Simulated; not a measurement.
# What PBE and CCSD(T) cost for CH4SiSn

CH4SiSn has 7 atoms, and is taken here as neutral and with spin multiplicity 1. A run at the CCSD(T)/def2-TZVPP level (179 basis functions) needed 60 s, on 2 threads of an Arm Neoverse V1. Every run below took under five minutes.

Neighbour distances include: Sn–Si 2.45 Å, Sn–C 2.15 Å, Si–C 1.71 Å, Sn–H 1.71 Å. Single points, computed with an electronic-structure code. Settings: def2-TZVPP (179 functions); core potential. Hardware for each run: 2 threads of an Arm Neoverse V1.
- PBE-D4: 2.3 s; energy −544.00878 hartree
- r²SCAN-D4: 4.7 s; energy −544.23935 hartree
- B3LYP-D4: 2.9 s; energy −544.31312 hartree
- PBE0-D4: 3.2 s; energy −544.04633 hartree, HOMO–LUMO gap 5.18 eV
- ωB97M-V: 11 s; energy −544.11027 hartree
- CCSD(T) (10 frozen orbitals): 60 s; energy −543.03132 hartree, correlation energy −0.66127 hartree

With matching settings and hardware, r²SCAN-D4 took about 2.0 times as long as PBE-D4, ωB97M-V about 4.5 times and CCSD(T) about 26 times.

The CCSD(T) run was launched with `dft run in.yaml --threads 2 --pin off --events-out ev --progress --plain --max-ram 4352MiB`.

Times are wall-clock times, each measured once on a host shared with other jobs, which makes it rough. The program was a development build of December 2026, and later builds may differ in speed. Unless noted, its times include a search for a lower state from other starts. Results belong to these settings; their convergence is not shown here.
